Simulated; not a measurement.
The cost of calculations on BGeO

BGeO has 3 atoms, and is taken here with a charge of +1 and with spin multiplicity 3, which need not be its ground state. A run at the CCSDT(Q)/cc-pVDZ level (55 basis functions) took 34 s, on 1 thread of an Arm Neoverse V2.

Neighbour distances: Ge–O 1.83 Å, B–O 1.28 Å. Single points, run with an electronic-structure code. Settings: unrestricted.

Method    Basis                    Energy (hartree)  Correlation energy (hartree)  Wall time  Hardware                                            Notes
PBE       cc-pVDZ (55 functions)   −2176.25528       –                             2.5 s      1 thread, Arm Neoverse V2
r²SCAN    cc-pVDZ (55 functions)   −2176.62034       –                             4.6 s      1 thread, Arm Neoverse V2
HF        cc-pVDZ (55 functions)   −2174.58507       –                             1.1 s      1 thread, Arm Neoverse V2
B3LYP     cc-pVDZ (55 functions)   −2176.73255       –                             3.1 s      1 thread, Arm Neoverse V2
PBE0      cc-pVDZ (55 functions)   −2176.30398       –                             1.9 s      1 thread, Arm Neoverse V2
ωB97M-V   cc-pVDZ (55 functions)   −2176.54503       –                             8.5 s      1 thread, Arm Neoverse V2
B2PLYP    cc-pVDZ (55 functions)   −2176.18529       –                             3.8 s      1 thread, Arm Neoverse V2                           16 frozen orbitals
RPA@PBE   cc-pVDZ (55 functions)   −2175.00164       −0.45892                      3.8 s      1 thread, Arm Neoverse V2                           16 frozen orbitals
CCSD(T)   cc-pVDZ (55 functions)   −2174.88383       −0.29876                      9.5 s      1 thread, Arm Neoverse V2                           16 frozen orbitals
CCSD(T)   cc-pVTZ (103 functions)  −2175.05577       −0.36703                      17 s       1 × NVIDIA H100 + 2 threads, AMD EPYC 7R13 (Zen 3)  16 frozen orbitals; also forces
CCSDT(Q)  cc-pVDZ (55 functions)   −2174.88592       −0.30084                      34 s       1 thread, Arm Neoverse V2                           16 frozen orbitals

No ratio to PBE/cc-pVDZ is drawn for the higher levels, because of different hardware or settings or searches for a lower state. CCSDT(Q)/cc-pVDZ lies 2.09 millihartree below CCSD(T)/cc-pVDZ.

The CCSDT(Q)/cc-pVDZ run was launched with:
    dft run in.yaml --threads 1 --pin off --events-out ev --progress --plain --max-ram 2393MiB

Times are wall-clock times, each measured once on a shared host, where other jobs can slow it. Other jobs may have used the GPU too. The times of the program are those of a development build of December 2026. Unless noted, its times include a search for a lower state from other starts. The results hold for the settings shown, and need not be converged.
